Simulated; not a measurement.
# What r²SCAN and CCSD(T) cost for C3H4N2O

C3H4N2O (SMILES Cc1nnco1) has 10 atoms, and is taken here as neutral and with spin multiplicity 1. A run at the CCSD(T)/def2-SVP level (104 basis functions) finished in 11 s, on 2 threads of an Intel Xeon at 2.7 GHz. Every run below took under a minute.

Neighbour distances include: C–O 1.36 to 1.37 Å, N–N 1.39 Å, C–N 1.30 to 1.31 Å, C–C 1.48 Å. Single points, computed with an electronic-structure code. Each one ran with 2 threads of an Intel Xeon at 2.7 GHz.
- MP2 (def2-TZVPP, 242 functions; 6 frozen orbitals): 11 s; energy −300.88212 hartree, correlation energy −1.11136 hartree
- CCSD(T) (def2-SVP, 104 functions; 6 frozen orbitals): 11 s; energy −300.38812 hartree, correlation energy −0.96876 hartree

No cost ratio is given, since the runs differ in settings.

Another geometry was used too. Neighbour distances include: C–O 1.34 to 1.36 Å, N–N 1.35 Å, C–N 1.29 Å, C–C 1.48 Å. Single point, run with an electronic-structure code. Settings: def2-SVP (104 functions); no search from other starts. r²SCAN-D4 took 1.5 s on 2 threads of an Intel Xeon at 2.7 GHz. Result: energy −301.03165 hartree.

The CCSD(T)/def2-SVP run was launched with `dft run input.yaml --threads 2 --pin off --max-ram 4350MiB --events-out events.jsonl --progress --plain --runs-dir runs`.

Times are wall-clock times, each measured once on a shared host, where other jobs can slow it. The times of the program are those of a development build of December 2026. Unless noted, its times include a search for a lower state from other starts. Results belong to these settings; their convergence is not shown here.
